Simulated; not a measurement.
# CH3AlSiSn: results and run times by method

CH3AlSiSn has 7 atoms, and is taken here as neutral and with spin multiplicity 1. A run at the r²SCAN-D4/def2-SVP level (91 basis functions) finished in 3.6 s, on 1 thread of an Arm Neoverse V1. Every run below took under ten seconds.

Neighbour distances include: Sn–Si 2.59 Å, Sn–C 2.15 Å, Al–Si 2.46 Å, Si–C 1.95 Å. Single points, computed with an electronic-structure code. Each one ran with 1 thread of an Arm Neoverse V1.

| Method | Basis | Energy (hartree) | Wall time | Notes |
| --- | --- | --- | --- | --- |
| r²SCAN-D4 | def2-SVP (91 functions) | −785.85946 | 3.6 s | no search from other starts; core potential |
| HF | STO-3G (53 functions) | −6526.91122 | 1.1 s |  |

No ratio is drawn from the two times, since the runs differ in settings.

The r²SCAN-D4/def2-SVP run was launched with `dft run input.yaml --threads 1 --pin off --max-ram 2610MiB --events-out events.jsonl --progress --plain --runs-dir runs`.

Each time is the wall time of a single run on a shared host, where other jobs can slow it. The times of the program are those of a development build of December 2026. Unless noted, its times include a search for a lower state from other starts. Results belong to these settings; their convergence is not shown here.
